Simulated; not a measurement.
# The cost of calculations on C10H15Br3Zr

C10H15Br3Zr has 29 atoms, and is taken here as neutral and with spin multiplicity 1. A run at the RPA@PBE/def2-TZVP level (584 basis functions) needed 15 s, on one NVIDIA H100 GPU and 2 threads of an AMD EPYC 7R13 (Zen 3), building on an earlier run. Every run below took under a minute.

Neighbour distances: Zr–Br 2.53 Å, Zr–C 2.50 to 2.51 Å, C–C 1.44 to 1.50 Å, C–H 1.11 Å. Single points, computed with an electronic-structure code. Settings: no search from other starts; core potential; started from an earlier run. Each one ran with one NVIDIA H100 GPU and 2 threads of an AMD EPYC 7R13 (Zen 3).

| Method | Basis | Energy (hartree) | Correlation energy (hartree) | HOMO–LUMO gap (eV) | Dipole (D) | Wall time | Notes |
| --- | --- | --- | --- | --- | --- | --- | --- |
| PBE-D4 | def2-TZVP (584 functions) | −8158.42479 | – | 3.29 | 5.41 | 9.6 s | density fitting; also forces |
| r²SCAN-D4 | def2-TZVP (584 functions) | −8159.83362 | – | 3.58 | 5.70 | 12 s | density fitting; also forces |
| PBE0-D4 | def2-SVP (342 functions) | −8157.38041 | – | 5.12 | – | 10 s |  |
| PBE-QIDH | def2-TZVP (584 functions) | −8157.64129 | – | – | – | 14 s | 37 frozen orbitals; density fitting |
| MP2 | def2-TZVP (584 functions) | −8154.44889 | −2.82616 | – | – | 14 s | 37 frozen orbitals |
| RPA@PBE | def2-TZVP (584 functions) | −8155.80270 | −4.34536 | – | – | 15 s | 37 frozen orbitals |

No ratio to PBE-D4/def2-TZVP is drawn for the higher levels, because of different settings or a start from an earlier run. A busy host probably lengthened the run of PBE-QIDH/def2-TZVP.

The RPA@PBE/def2-TZVP run was launched with `dft run in.yaml --threads 2 --pin off --events-out ev --progress --plain --max-ram 32768MiB --backend cuda --devices 0, --max-vram 18GiB`.

Each time is the wall time of a single run on a host shared with other jobs, which makes it rough. Other jobs may have used the GPU too. The times of the program are those of a development build of December 2026. Results belong to these settings; their convergence is not shown here.
